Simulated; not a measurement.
# Timings for C2H9ClSi2: PBE, CCSD(T) and more

C2H9ClSi2 (SMILES C[Si](C)([SiH3])Cl) has 14 atoms, and is taken here as neutral and with spin multiplicity 1. A run at the CCSD(T)/def2-TZVPP level (314 basis functions) needed 8.5 s, on one NVIDIA H100 GPU and 2 threads of an AMD EPYC 7R13 (Zen 3). Every run below took under ten seconds.

Neighbour distances include: Si–Cl 2.08 Å, Si–Si 2.34 Å, Si–C 1.87 Å, Si–H 1.49 Å. Single points, computed with an electronic-structure code. Each run used one NVIDIA H100 GPU and 2 threads of an AMD EPYC 7R13 (Zen 3).

| Method | Basis | Energy (hartree) | Correlation energy (hartree) | HOMO–LUMO gap (eV) | Dipole (D) | Wall time | Notes |
| --- | --- | --- | --- | --- | --- | --- | --- |
| PBE-D4 | def2-TZVPP (314 functions) | −1120.35197 | – | 5.82 | 1.97 | 3.5 s | also forces |
| r²SCAN-D4 | def2-TZVPP (314 functions) | −1120.82230 | – | 6.37 | 2.04 | 3.9 s | also forces |
| B3LYP-D4 | def2-TZVPP (314 functions) | −1121.03921 | – | 7.49 | 2.00 | 6.5 s | also forces |
| PBE0-D4 | def2-TZVPP (314 functions) | −1120.46716 | – | 7.85 | – | 3.7 s |  |
| ωB97X-V | def2-TZVPP (314 functions) | −1120.77420 | – | 12.19 | – | 6.5 s |  |
| B2PLYP | def2-TZVPP (314 functions) | −1120.49706 | – | – | – | 5.0 s | 17 frozen orbitals |
| MP2 | def2-QZVPP (594 functions) | −1119.37605 | −0.85845 | – | – | 6.0 s | 17 frozen orbitals |
| CCSD(T) | def2-TZVPP (314 functions) | −1119.39024 | −0.90706 | – | – | 8.5 s | 17 frozen orbitals |

No ratio to PBE-D4/def2-TZVPP is drawn for the higher levels, because of different settings or a GPU on a shared host.

The CCSD(T)/def2-TZVPP run was launched with `dft run in.yaml --threads 2 --pin off --events-out ev --progress --plain --max-ram 22528MiB --backend cuda --devices 0, --max-vram 18GiB`.

Times are wall-clock times, each measured once on a host shared with other jobs, which makes it rough. Other jobs may have used the GPU too. The times of the program are those of a development build of December 2026. Unless noted, its times include a search for a lower state from other starts. Results belong to these settings; their convergence is not shown here.
